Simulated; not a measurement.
# What MP2 and CCSD(T) cost for InSiH3OF

InSiH3OF (SMILES O[SiH2][In][F]) has 7 atoms, and is taken here as neutral and with spin multiplicity 2. A run at the CCSD(T)/def2-SVP level (87 basis functions) needed 12 s, on 2 threads of an Intel Xeon 6975P-C (Granite Rapids).

Neighbour distances include: In–Si 2.83 Å, In–F 2.07 Å, Si–O 1.64 Å, Si–H 1.49 to 1.50 Å. Single points, computed with an electronic-structure code. Settings: unrestricted; core potential. Hardware for each run: 2 threads of an Intel Xeon 6975P-C (Granite Rapids).
- MP2 (def2-TZVPP, 196 functions; 11 frozen orbitals): 4.5 s; energy −655.23544 hartree, correlation energy −0.88591 hartree
- CCSD(T) (def2-SVP, 87 functions; 11 frozen orbitals): 12 s; energy −654.59773 hartree, correlation energy −0.58775 hartree

No cost ratio is given, since the runs differ in settings.

The CCSD(T)/def2-SVP run was launched with `dft run input.yaml --threads 2 --pin off --max-ram 4350MiB --events-out events.jsonl --progress --plain --runs-dir runs`.

Times are wall-clock times, each measured once on a host shared with other jobs, which makes it rough. The times of the program are those of a development build of December 2026. Unless noted, its times include a search for a lower state from other starts. The results hold for the settings shown, and need not be converged.
